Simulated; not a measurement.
The cost of calculations on C3H6FI

C3H6FI (SMILES CC=CF.I) has 11 atoms, and is taken here as neutral and with spin multiplicity 1. A run at the r²SCAN-D4/def2-SVP level (112 basis functions) took 2.4 s, on 2 threads of an Arm Neoverse V1.

Neighbour distances: C–F 1.35 Å, C–C 1.32 to 1.49 Å, I–H 1.57 Å, C–H 1.08 to 1.09 Å. No bond of normal length joins C3H5F and HI, which come within 2.29 Å. Single points, run with an electronic-structure code. Hardware for each run: 2 threads of an Arm Neoverse V1.

Method     Basis                     Energy (hartree)  Wall time  Notes
r²SCAN-D4  def2-SVP (112 functions)  −515.27145        2.4 s      no search from other starts; core potential
HF         STO-3G (53 functions)     −7064.37269       0.40 s

No ratio is drawn from the two times, since the runs differ in settings.

The r²SCAN-D4/def2-SVP run was launched with:
    dft run input.yaml --threads 2 --pin off --max-ram 4350MiB --events-out events.jsonl --progress --plain --runs-dir runs

Each time is the wall time of a single run on a host shared with other jobs, which makes it rough. The program was a development build of December 2026, and later builds may differ in speed. Unless noted, its times include a search for a lower state from other starts. Results belong to these settings; their convergence is not shown here.
